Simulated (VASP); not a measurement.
# Timings for PmBi: PBE and r²SCAN

The system is a crystal of composition PmBi. A run at the r²SCAN level (2 atoms, 8×8×8 k mesh) finished in 20 min in VASP, with 1 MPI rank on an Intel Xeon.

Cell: 2 atoms, space group F-43m, edges of 5.185 Å, angles of 60°, 49.28 Å³ per atom. Single points with populations, computed with VASP 6.6.1. Settings: spin-polarised.
- PBE (plane waves to 600 eV with PAW (Bi_d, Pm); 6×6×6 mesh): 2.4 min with 1 MPI rank on an AMD EPYC (Zen 5); pressure −0.1 GPa, net moment 4.03 μB
- r²SCAN (plane waves to 800 eV with PAW (Bi_d, Pm); 8×8×8 mesh): 20 min with 1 MPI rank on an Intel Xeon; pressure −0.9 GPa, net moment 4.00 μB

No cost ratio is given, since the runs differ in hardware and settings. The time of r²SCAN includes a first step with PBE, which took 5.0 min.

Each step of the r²SCAN run was launched with `mpirun -np 1 vasp_std > vasp.out`.

Times are wall-clock times, each measured once on a host shared with other jobs, which makes it rough. Some runs may not have reached the lowest state. Results belong to these settings; their convergence is not shown here.
